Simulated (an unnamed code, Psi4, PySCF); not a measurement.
# The cost of calculations on ZnHOF

ZnHOF has 4 atoms, and is taken here as neutral and with spin multiplicity 1. A run at the CCSD(T)/def2-TZVPP level (140 basis functions) finished in 5.5 s in the unnamed code, on 4 threads of an Arm Neoverse V1.

Neighbour distances: Zn–F 1.74 Å, Zn–O 1.76 Å, O–H 0.96 Å. The geometry need not be a minimum. Single points, run with the unnamed code. Hardware for each run: 4 threads of an Arm Neoverse V1.

| Method | Basis | Energy (hartree) | Correlation energy (hartree) | HOMO–LUMO gap (eV) | Wall time | Notes |
| --- | --- | --- | --- | --- | --- | --- |
| LDA | def2-TZVPP (140 functions) | −1951.12861 | – | – | 0.55 s |  |
| PBE-D4 | def2-TZVPP (140 functions) | −1954.75618 | – | – | 0.80 s |  |
| B97M-V | def2-TZVPP (140 functions) | −1954.77438 | – | – | 2.8 s |  |
| r²SCAN-D4 | def2-TZVPP (140 functions) | −1955.10250 | – | – | 1.7 s |  |
| B3LYP-D4 | def2-TZVPP (140 functions) | −1955.24698 | – | – | 1.1 s |  |
| PBE0-D4 | def2-TZVPP (140 functions) | −1954.76759 | – | 7.35 | 1.0 s |  |
| ωB97M-V | def2-TZVPP (140 functions) | −1955.05001 | – | – | 2.9 s |  |
| B2PLYP | def2-TZVPP (140 functions) | −1954.81743 | – | – | 1.8 s | 11 frozen orbitals |
| MP2 | def2-QZVPP (244 functions) | −1953.95055 | −1.08632 | – | 3.8 s | 11 frozen orbitals |
| RPA@PBE | def2-TZVPP (140 functions) | −1954.11513 | −1.37250 | – | 1.6 s | 11 frozen orbitals |
| CCSD(T) | def2-TZVPP (140 functions) | −1953.79669 | −0.98569 | – | 5.5 s | 11 frozen orbitals |

On like hardware and at like settings, B2PLYP/def2-TZVPP took about 0.63 times as long as B97M-V/def2-TZVPP, RPA@PBE/def2-TZVPP about 0.58 times and CCSD(T)/def2-TZVPP about 2.0 times. A ratio under one can come from fewer iterations or a quieter host. No ratio to B97M-V/def2-TZVPP is drawn for MP2/def2-QZVPP, since the runs differ in settings.

Neighbour distances: Zn–F 1.74 Å, Zn–O 1.76 Å, O–H 0.96 Å. Single points, computed with Psi4 1.11.

| Method | Basis | Energy (hartree) | HOMO–LUMO gap (eV) | Dipole (D) | Hardware | Notes |
| --- | --- | --- | --- | --- | --- | --- |
| M06-L | def2-TZVP (116 functions) | −1955.10350 | 5.38 | 2.00 | 1 thread, Intel Xeon Platinum 8259CL (Cascade Lake) | also forces |
| ωB97X-D | aug-cc-pVTZ-DK (208 functions) | −1946.16598 | 10.77 | 1.91 | 1 thread, Intel Xeon 6975P-C (Granite Rapids) | density fitting |

The geometry is the same as just above. Single points with forces, run with PySCF 2.14.0. Hardware for each run: 1 thread of an Intel Xeon at 2.7 GHz.

| Method | Basis | Energy (hartree) | Correlation energy (hartree) | HOMO–LUMO gap (eV) | Dipole (D) | Notes |
| --- | --- | --- | --- | --- | --- | --- |
| HF | def2-SVP (64 functions) | −1952.33353 | – | 14.11 | 2.16 |  |
| PBE0 | def2-SVP (64 functions) | −1954.27556 | – | 7.08 | 2.01 |  |
| MP2 | pcseg-2 (130 functions) | −1954.00538 | −1.19183 | – | – | 7 frozen orbitals |

The CCSD(T)/def2-TZVPP run was launched with `dft run in.yaml --threads 4 --pin off --events-out ev --progress --plain --max-ram 9574MiB`.

Times are wall-clock times, each measured once on a host shared with other jobs, which makes it rough. The unnamed code was a development build of December 2026, and later builds may differ in speed. Unless noted, its times include a search for a lower state from other starts. The results hold for the settings shown, and need not be converged.
